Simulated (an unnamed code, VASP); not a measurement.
How long does HSE06 take for LuRu3B2?

The system is a crystal of composition LuRu3B2. A relaxation at fixed volume at the HSE06 level (6 atoms, 6×6×8 k mesh) needed 5.9 min in the unnamed code, on 4 threads of an Arm Neoverse V1.

Starting cell: 6 atoms, space group P6/mmm, edges of 5.457, 5.457 and 3.026 Å, angles of 90°, 90° and 120°, 13.01 Å³ per atom. Relaxations of cell and atoms, run with VASP 6.6.1. Settings: a 9×9×10 k mesh; no spin polarisation.

Method  Basis                       Relaxed volume (Å³/atom)  Gap (eV)
PBE     PAW (B, Lu, Ru_pv), 600 eV  13.06                     none
PBEsol  PAW (B, Lu, Ru_pv), 600 eV  12.67                     none
r²SCAN  PAW (B, Lu, Ru_pv), 660 eV  12.89                     none

Starting cell: 6 atoms, space group P6/mmm, edges of 5.409, 5.409 and 2.972 Å, angles of 90°, 90° and 120°, 12.55 Å³ per atom. Relaxation at fixed volume, run with the unnamed code. Settings: plane waves to 420 eV with PAW; a 6×6×8 k mesh; no spin polarisation. HSE06 took 5.9 min on 4 threads of an Arm Neoverse V1. Result: no gap.

The HSE06 run was launched with:
    dft run input.yaml --threads 4 --pin off --max-ram 8192MiB --backend cpu --events-out ev --progress --plain --runs-dir out

Times are wall-clock times, each measured once on a host shared with other jobs, which makes it rough. The times of the unnamed code are those of a development build of December 2026. The results hold for the settings shown, and need not be converged.
